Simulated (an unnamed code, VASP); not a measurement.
# ZnAl4S7: results and run times by method

The system is a periodic cell of composition ZnAl4S7. A run at the r²SCAN level (24 atoms, 2×5×5 k mesh) took 5.7 min in the unnamed code, on 1 thread of an Arm Neoverse V1.

Cell: 24 atoms, space group Pmn2_1, edges of 15.237, 6.543 and 6.170 Å, angles of 90°, 25.63 Å³ per atom. Single points with forces, stress, populations and field gradients, run with the unnamed code. Settings: a 2×5×5 k mesh; no spin polarisation. Hardware for each run: 1 thread of an Arm Neoverse V1.
- PBE (plane waves to 420 eV with PAW): 3.1 min; gap 3.00 eV, pressure 0.1 GPa, largest force 0.090 eV/Å
- r²SCAN (plane waves to 500 eV with PAW): 5.7 min; gap 3.54 eV, pressure −1.4 GPa, largest force 0.153 eV/Å

No cost ratio is given, since the runs differ in settings.

The cell is the same as above. Single point with forces, stress and field gradients, run with VASP 6.6.1. Settings: plane waves to 440 eV with PAW (Al, S, Zn); a 2×5×5 k mesh; no spin polarisation. r²SCAN result: gap 3.56 eV, pressure −1.6 GPa, largest force 0.152 eV/Å.

The time of r²SCAN includes a first step with PBE, which took 3.1 min. A busy host probably lengthened the run of r²SCAN.

The r²SCAN (unnamed code) run was launched with `dft run input.yaml --threads 1 --pin off --max-ram 2560MiB --backend cpu --events-out ev --progress --plain --runs-dir out`.

Times are wall-clock times, each measured once on a host shared with other jobs, which makes it rough. The unnamed code was a development build of December 2026, and later builds may differ in speed. Gaps are read on the k mesh, which can miss the band edges. The results hold for the settings shown, and need not be converged.
